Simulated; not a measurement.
# The cost of calculations on BNH4S2

BNH4S2 (SMILES NB(S)S) has 8 atoms, and is taken here as neutral and with spin multiplicity 1. A run at the CCSD(T)/def2-QZVPP level (374 basis functions) took 15 s, on one NVIDIA H100 GPU and 2 threads of an AMD EPYC 7R13 (Zen 3). Every run below took under a minute.

Neighbour distances: B–S 1.82 Å, B–N 1.40 Å, S–H 1.34 Å, N–H 1.00 to 1.01 Å. Single points, computed with an electronic-structure code.

| Method | Basis | Energy (hartree) | Correlation energy (hartree) | HOMO–LUMO gap (eV) | Dipole (D) | Wall time | Hardware | Notes |
| --- | --- | --- | --- | --- | --- | --- | --- | --- |
| BLYP-D4 | def2-TZVPP (202 functions) | −878.53180 | – | 4.99 | – | 2.9 s | 2 threads, AMD EPYC 7R13 (Zen 3) |  |
| revPBE-D4 | def2-TZVPP (202 functions) | −878.40725 | – | 5.17 | – | 2.5 s | 2 threads, AMD EPYC 7R13 (Zen 3) |  |
| B97M-V | def2-TZVPP (202 functions) | −878.35822 | – | 5.67 | – | 8.0 s | 2 threads, AMD EPYC 7R13 (Zen 3) |  |
| r²SCAN-D4 | def2-TZVPP (202 functions) | −878.45775 | – | 5.82 | 2.34 | 4.9 s | 2 threads, AMD EPYC 7R13 (Zen 3) | also forces |
| HF | cc-pVTZ-DK (184 functions) | −878.89433 | – | – | – | 1.2 s | 2 threads, AMD EPYC 7R13 (Zen 3) |  |
| CAM-B3LYP-D4 | def2-TZVPP (202 functions) | −878.54153 | – | 9.43 | – | 3.6 s | 2 threads, AMD EPYC 7R13 (Zen 3) |  |
| HSE06-D4 | def2-TZVPP (202 functions) | −878.16651 | – | 6.45 | – | 3.9 s | 2 threads, AMD EPYC 7R13 (Zen 3) |  |
| PBE0-D4 | def2-TZVPP (202 functions) | −878.18641 | – | 7.22 | – | 4.2 s | 2 threads, AMD EPYC 7R13 (Zen 3) |  |
| B2PLYP | def2-TZVPP (202 functions) | −878.23302 | – | – | – | 6.0 s | 2 threads, AMD EPYC 7R13 (Zen 3) | 12 frozen orbitals |
| RPA@PBE | def2-TZVPP (202 functions) | −877.76069 | −1.11647 | – | – | 3.9 s | 2 threads, AMD EPYC 7R13 (Zen 3) | 12 frozen orbitals |
| CCSD(T) | def2-TZVPP (202 functions) | −877.43596 | −0.74567 | – | – | 2.4 s | 1 × NVIDIA H100 + 2 threads, AMD EPYC 7R13 (Zen 3) | 12 frozen orbitals |
| CCSD(T) | def2-QZVPP (374 functions) | −877.51206 | −0.79561 | – | – | 15 s | 1 × NVIDIA H100 + 2 threads, AMD EPYC 7R13 (Zen 3) | 12 frozen orbitals |

No ratio to BLYP-D4/def2-TZVPP is drawn for the higher levels, because of different hardware or settings or possibly different loads on the hosts.

The CCSD(T)/def2-QZVPP run was launched with `dft run in.yaml --threads 2 --pin off --events-out ev --progress --plain --max-ram 22528MiB --backend cuda --devices 0, --max-vram 18GiB`.

Times are wall-clock times, each measured once on a host shared with other jobs, which makes it rough. Other jobs may have used the GPU too. The times of the program are those of a development build of December 2026. Unless noted, its times include a search for a lower state from other starts. Results belong to these settings; their convergence is not shown here.
